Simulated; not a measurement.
SnH4Te: results and run times by method

SnH4Te (SMILES [SnH3][TeH]) has 6 atoms, and is taken here as neutral and with spin multiplicity 1. A run at the CCSD(T)/def2-TZVPP level (156 basis functions) took 65 s, on 2 threads of an Arm Neoverse V2.

Neighbour distances: Sn–Te 2.73 Å, Te–H 1.66 Å, Sn–H 1.70 to 1.71 Å. Single points, run with an electronic-structure code. Settings: def2-TZVPP (156 functions); core potential. Each run used 2 threads of an Arm Neoverse V2.

Method     Energy (hartree)  Correlation energy (hartree)  HOMO–LUMO gap (eV)  Wall time  Notes
PBE-D4     −484.71135        –                             –                   2.0 s
r²SCAN-D4  −484.91216        –                             –                   4.1 s
B3LYP-D4   −484.90504        –                             –                   2.8 s
PBE0-D4    −484.74510        –                             5.32                2.4 s
ωB97M-V    −484.63464        –                             –                   9.5 s
CCSD(T)    −483.50238        −0.81706                      –                   65 s       8 frozen orbitals

At the same numerical settings on the same kind of machine, r²SCAN-D4 took about 2.1 times as long as PBE-D4, ωB97M-V about 4.9 times and CCSD(T) about 33 times.

Neighbour distances at the start: Sn–Te 2.68 Å, Te–H 1.64 Å, Sn–H 1.67 Å. Geometry optimisations, run with an electronic-structure code. Settings: core potential.

Method     Basis                      Energy (hartree)  Dipole (D)  Wall time  Hardware
r²SCAN-D4  def2-SVP (72 functions)    −484.88921        1.02        23 s       1 thread, Arm Neoverse V1
PBE0-D4    def2-TZVP (124 functions)  −484.74419        0.86        19 s       2 threads, Arm Neoverse V2

No cost ratio is given, since the runs differ in hardware and settings.

The CCSD(T)/def2-TZVPP run was launched with:
    dft run in.yaml --threads 2 --pin off --events-out ev --progress --plain --max-ram 4352MiB

Times are wall-clock times, each measured once on a shared host, where other jobs can slow it. The times of the program are those of a development build of December 2026. Unless noted, its times include a search for a lower state from other starts. Results belong to these settings; their convergence is not shown here.
